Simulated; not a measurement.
# What HF and r²SCAN cost for CH3BMgSi

CH3BMgSi has 7 atoms, and is taken here as neutral and with spin multiplicity 1. A run at the r²SCAN-D4/def2-SVP level (79 basis functions) finished in 5.1 s, on 1 thread of an Intel Xeon at 2.5 GHz (Skylake/Cascade Lake).

Neighbour distances include: Mg–Si 2.50 Å, Si–C 1.96 Å, B–Si 1.96 Å, Mg–B 2.20 Å. Single points, computed with an electronic-structure code. Each one ran with 1 thread of an Intel Xeon at 2.5 GHz (Skylake/Cascade Lake).

| Method | Basis | Energy (hartree) | Wall time | Notes |
| --- | --- | --- | --- | --- |
| r²SCAN-D4 | def2-SVP (79 functions) | −553.90997 | 5.1 s | no search from other starts |
| HF | STO-3G (31 functions) | −546.06555 | 0.58 s |  |

No ratio is drawn from the two times, since the runs differ in settings.

The r²SCAN-D4/def2-SVP run was launched with `dft run input.yaml --threads 1 --pin off --max-ram 2610MiB --events-out events.jsonl --progress --plain --runs-dir runs`.

Each time is the wall time of a single run on a shared host, where other jobs can slow it. The program was a development build of December 2026, and later builds may differ in speed. Unless noted, its times include a search for a lower state from other starts. Results belong to these settings; their convergence is not shown here.
